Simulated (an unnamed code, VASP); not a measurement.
# How long does HSE06 take for Ge3Si5?

The system is a periodic cell of composition Ge3Si5. A run at the HSE06 level (64 atoms, 1×1×1 k mesh) needed 7.5 min in the unnamed code, on 7 threads of an Arm Neoverse V2.

Cell: 64 atoms, space group P1, edges of 11.029 Å, angles of 90°, 20.96 Å³ per atom. Single point with forces, populations and analysis of states, computed with the unnamed code. Settings: plane waves to 420 eV with PAW; a 1×1×1 k mesh; no spin polarisation. HSE06 took 7.5 min on 7 threads of an Arm Neoverse V2. Result: gap 1.16 eV, largest force 0.138 eV/Å.

The cell is the same as above. Single point with forces, stress and fields on a grid, run with VASP 6.6.1. Settings: plane waves to 520 eV with PAW (Ge_d, Si); a 1×1×1 shifted k mesh; no spin polarisation; symmetry off; PBEsol. Result: gap 0.98 eV, pressure 0.0 GPa, largest force 0.101 eV/Å.

The HSE06 run was launched with `dft run in.yaml --threads 7 --pin off --max-ram 26600MiB --runs-dir r --events-out ev --progress --plain`.

Times are wall-clock times, each measured once on a shared host, where other jobs can slow it. The unnamed code was a development build of December 2026, and later builds may differ in speed. Gaps are read on the k mesh, which can miss the band edges. Results belong to these settings; their convergence is not shown here.
